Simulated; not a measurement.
CH6ClNSi: results and run times by method

CH6ClNSi (SMILES NC[SiH2]Cl) has 10 atoms, and is taken here as neutral and with spin multiplicity 1. A run at the CCSD(T)/def2-TZVPP level (230 basis functions) took 66 s, on 2 threads of an Intel Xeon Platinum 8581C (Emerald Rapids). Every run below took under five minutes.

Neighbour distances include: Si–Cl 2.07 Å, Si–C 1.87 Å, C–N 1.45 Å, Si–H 1.48 Å. Single points, computed with an electronic-structure code. Each run used 2 threads of an Intel Xeon Platinum 8581C (Emerald Rapids).

Method      Basis                       Energy (hartree)  Correlation energy (hartree)  HOMO–LUMO gap (eV)  Dipole (D)  Wall time  Notes
LDA         def2-TZVPP (230 functions)  −842.76890        –                             4.90                –           1.2 s
revPBE-D4   def2-TZVPP (230 functions)  −846.11291        –                             5.12                –           1.6 s
B97M-V      def2-TZVPP (230 functions)  −846.06478        –                             5.82                –           7.0 s
r²SCAN-D4   def2-TZVPP (230 functions)  −846.15489        –                             5.80                2.02        3.5 s      also forces
HSE06-D4    def2-TZVPP (230 functions)  −845.86597        –                             6.65                –           3.2 s
PBE0-D4     def2-TZVPP (230 functions)  −845.88635        –                             7.43                –           2.9 s
r²SCANh-D4  def2-TZVPP (230 functions)  −846.14838        –                             6.65                –           4.5 s
B2PLYP      def2-TZVPP (230 functions)  −845.93266        –                             –                   –           4.6 s      12 frozen orbitals
MP2         def2-QZVPP (434 functions)  −845.14034        −0.76091                      –                   –           19 s       12 frozen orbitals
RPA@PBE     def2-TZVPP (230 functions)  −845.49762        −1.19225                      –                   –           4.9 s      12 frozen orbitals
CCSD(T)     def2-TZVPP (230 functions)  −845.13728        −0.78456                      –                   –           66 s       12 frozen orbitals

With matching settings and hardware, B2PLYP/def2-TZVPP took about 3.8 times as long as LDA/def2-TZVPP, RPA@PBE/def2-TZVPP about 4.1 times and CCSD(T)/def2-TZVPP about 55 times. No ratio to LDA/def2-TZVPP is drawn for r²SCAN-D4/def2-TZVPP or MP2/def2-QZVPP, since the runs differ in settings.

The CCSD(T)/def2-TZVPP run was launched with:
    dft run in.yaml --threads 2 --pin off --events-out ev --progress --plain --max-ram 4352MiB

Each time is the wall time of a single run on a host shared with other jobs, which makes it rough. The program was a development build of December 2026, and later builds may differ in speed. Unless noted, its times include a search for a lower state from other starts. Results belong to these settings; their convergence is not shown here.
